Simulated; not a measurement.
Timings for Pb3O4: BLYP, CCSD(T) and more

Pb3O4 has 7 atoms, and is taken here with a charge of +1 and with spin multiplicity 2. A run at the CCSD(T)/def2-SVP level (134 basis functions) took 3.8 min, on 4 threads of an Arm Neoverse V1, building on an earlier run. Every run below took under five minutes.

Neighbour distances: Pb–O 2.04 to 2.52 Å, O–O 1.31 Å. Single points, computed with an electronic-structure code. Settings: unrestricted; no search from other starts; core potential; started from an earlier run. Each one ran with 4 threads of an Arm Neoverse V1.

Method     Basis                      Energy (hartree)  Correlation energy (hartree)  Wall time  Notes
BLYP-D4    def2-TZVP (274 functions)  −879.43214        –                             8.5 s
revPBE-D4  def2-TZVP (274 functions)  −879.66083        –                             7.5 s
r²SCAN-D4  def2-TZVP (274 functions)  −879.61124        –                             17 s
PBE0-D4    def2-TZVP (274 functions)  −879.15499        –                             21 s
PBE-QIDH   def2-TZVP (274 functions)  −878.41920        –                             32 s       16 frozen orbitals
MP2        def2-TZVP (274 functions)  −877.00092        −2.11339                      27 s       16 frozen orbitals
CCSD(T)    def2-SVP (134 functions)   −875.53758        −1.05018                      3.8 min    16 frozen orbitals

No ratio to BLYP-D4/def2-TZVP is drawn for the higher levels, because of different settings or a start from an earlier run.

The CCSD(T)/def2-SVP run was launched with:
    dft run in.yaml --threads 4 --pin off --events-out ev --progress --plain --max-ram 4787MiB

Each time is the wall time of a single run on a host shared with other jobs, which makes it rough. The program was a development build of December 2026, and later builds may differ in speed. The results hold for the settings shown, and need not be converged.
